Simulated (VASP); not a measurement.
# OsO2 at 2 levels of theory: results, times and hardware

The system is a periodic cell of composition OsO2. A run at the r²SCAN level (3 atoms, 3×3×3 k mesh) finished in 29 s in VASP, with 1 MPI rank on an Intel Xeon.

Cell: 3 atoms, space group P1, edges of 3.524, 3.666 and 3.451 Å, angles of 60.5°, 58.3° and 59.7°, 10.38 Å³ per atom. Single points with forces and stress, computed with VASP 6.6.1. Settings: a 3×3×3 k mesh; no spin polarisation. Each one ran with 1 MPI rank on an Intel Xeon.
- PBE (plane waves to 600 eV with PAW (O, Os)): 6.7 s; gap 0.32 eV, pressure 9.4 GPa, largest force 4.836 eV/Å
- r²SCAN (plane waves to 660 eV with PAW (O, Os)): 29 s; gap 0.66 eV, pressure 4.3 GPa, largest force 4.304 eV/Å

No cost ratio is given, since the runs differ in settings. The forces show that the atoms are well away from equilibrium. The time of r²SCAN includes a first step with PBE, which took 7.2 s.

Each step of the r²SCAN run was launched with `mpirun -np 1 vasp_std > vasp.out`.

Each time is the wall time of a single run on a host shared with other jobs, which makes it rough. Gaps are read on the k mesh, which can miss the band edges. The 3×3×3 mesh is coarse, and a denser one would cost more. The results hold for the settings shown, and need not be converged.
